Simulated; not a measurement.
# Timings for Ga3As: PBE, r²SCAN and more

The system is a crystal of composition Ga3As. A relaxation of cell and atoms at the r²SCAN level (4 atoms, 10×10×10 k mesh) needed 25 s, on 1 thread of an AMD EPYC 9R45 (Zen 5).

Starting cell: 4 atoms, space group Pm-3m, edges of 4.310 Å, angles of 90°, 20.01 Å³ per atom. Relaxations of cell and atoms, run with an electronic-structure code. Settings: a 10×10×10 k mesh; no spin polarisation. Hardware for each run: 1 thread of an AMD EPYC 9R45 (Zen 5).
- PBE (plane waves to 420 eV with PAW): 11 s; relaxed volume 19.62 Å³/atom, no gap
- PBEsol (plane waves to 420 eV with PAW): 14 s; relaxed volume 18.35 Å³/atom, no gap
- r²SCAN (plane waves to 500 eV with PAW): 25 s; relaxed volume 18.75 Å³/atom, no gap

No ratio to PBE is drawn for r²SCAN, since the runs differ in settings.

The r²SCAN run was launched with `dft run input.yaml --threads 1 --pin off --max-ram 2560MiB --backend cpu --events-out ev --progress --plain --runs-dir out`.

Each time is the wall time of a single run on a shared host, where other jobs can slow it. The times of the program are those of a development build of December 2026. The results hold for the settings shown, and need not be converged.
